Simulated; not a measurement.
# Timings for C2H10In2O2: BLYP, CCSD(T) and more

C2H10In2O2 has 16 atoms, and is taken here as neutral and with spin multiplicity 1. A run at the CCSD(T)/def2-SVP level (158 basis functions) needed 77 s, on 4 threads of an Arm Neoverse V2. Every run below took under five minutes.

Neighbour distances include: In–In 3.33 Å, In–O 2.16 Å, C–O 1.41 Å, In–H 1.71 to 1.72 Å. Single points, computed with an electronic-structure code. Settings: core potential. Each one ran with 4 threads of an Arm Neoverse V2.

| Method | Basis | Energy (hartree) | Correlation energy (hartree) | HOMO–LUMO gap (eV) | Dipole (D) | Wall time | Notes |
| --- | --- | --- | --- | --- | --- | --- | --- |
| BLYP-D4 | def2-TZVPP (364 functions) | −612.91574 | – | 4.69 | – | 5.5 s |  |
| revPBE-D4 | def2-TZVPP (364 functions) | −613.11233 | – | 4.79 | – | 4.4 s |  |
| B97M-V | def2-TZVPP (364 functions) | −613.03521 | – | 5.24 | – | 25 s |  |
| r²SCAN-D4 | def2-TZVPP (364 functions) | −613.08498 | – | 5.40 | 1.11 | 12 s | also forces |
| HSE06-D4 | def2-TZVPP (364 functions) | −612.78817 | – | 6.17 | – | 10 s |  |
| LC-ωPBE | def2-TZVPP (364 functions) | −612.99625 | – | 11.48 | – | 7.0 s |  |
| PBE0-D4 | def2-TZVPP (364 functions) | −612.80457 | – | 6.92 | – | 9.5 s |  |
| PBE-QIDH | def2-TZVPP (364 functions) | −612.36049 | – | – | – | 18 s | 12 frozen orbitals |
| MP2 | def2-TZVPP (364 functions) | −611.25732 | −1.43726 | – | – | 13 s | 12 frozen orbitals |
| RPA@PBE | def2-TZVPP (364 functions) | −611.95812 | −2.23919 | – | – | 22 s | 12 frozen orbitals |
| CCSD(T) | def2-SVP (158 functions) | −610.49251 | −0.95389 | – | – | 77 s | 12 frozen orbitals |

At the same numerical settings on the same kind of machine, PBE-QIDH/def2-TZVPP took about 3.2 times as long as BLYP-D4/def2-TZVPP, MP2/def2-TZVPP about 2.3 times and RPA@PBE/def2-TZVPP about 3.9 times. No ratio to BLYP-D4/def2-TZVPP is drawn for r²SCAN-D4/def2-TZVPP or CCSD(T)/def2-SVP, since the runs differ in settings.

The CCSD(T)/def2-SVP run was launched with `dft run in.yaml --threads 4 --pin off --events-out ev --progress --plain --max-ram 11315MiB`.

Times are wall-clock times, each measured once on a host shared with other jobs, which makes it rough. The times of the program are those of a development build of December 2026. Unless noted, its times include a search for a lower state from other starts. Results belong to these settings; their convergence is not shown here.
